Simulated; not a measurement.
# CH4FInO at 4 levels of theory: results, times and hardware

CH4FInO (SMILES [CH3][In]([OH])[F]) has 8 atoms, and is taken here as neutral and with spin multiplicity 1. A run at the CCSD(T)/def2-SVP level (88 basis functions) took 12 s, on 1 thread of an Arm Neoverse V2.

Neighbour distances include: In–F 1.96 Å, In–O 1.99 Å, In–C 2.14 Å, O–H 0.96 Å. Single points, run with an electronic-structure code. Settings: core potential. Hardware for each run: 1 thread of an Arm Neoverse V2.

| Method | Basis | Energy (hartree) | Correlation energy (hartree) | HOMO–LUMO gap (eV) | Dipole (D) | Wall time | Notes |
| --- | --- | --- | --- | --- | --- | --- | --- |
| PBE0 | def2-TZVPD (209 functions) | −405.63259 | – | 6.94 | 4.96 | 12 s | also forces |
| MP2 | def2-TZVPP (199 functions) | −404.81193 | −0.96585 | – | – | 6.6 s | 7 frozen orbitals |
| CCSD(T) | def2-SVP (88 functions) | −404.21831 | −0.65559 | – | – | 12 s | 7 frozen orbitals |

No ratio to PBE0/def2-TZVPD is drawn for MP2/def2-TZVPP or CCSD(T)/def2-SVP, since the runs differ in settings.

Another geometry was used too. Neighbour distances include: In–F 1.96 Å, In–O 1.95 Å, In–C 2.22 Å, O–H 0.96 Å. Single point, computed with an electronic-structure code. Settings: def2-SVP (88 functions); no search from other starts; core potential. r²SCAN-D4 took 2.0 s on 1 thread of an Arm Neoverse V2. Result: energy −405.53784 hartree.

The CCSD(T)/def2-SVP run was launched with `dft run input.yaml --threads 1 --pin off --max-ram 2610MiB --events-out events.jsonl --progress --plain --runs-dir runs`.

Each time is the wall time of a single run on a shared host, where other jobs can slow it. The times of the program are those of a development build of December 2026. Unless noted, its times include a search for a lower state from other starts. The results hold for the settings shown, and need not be converged.
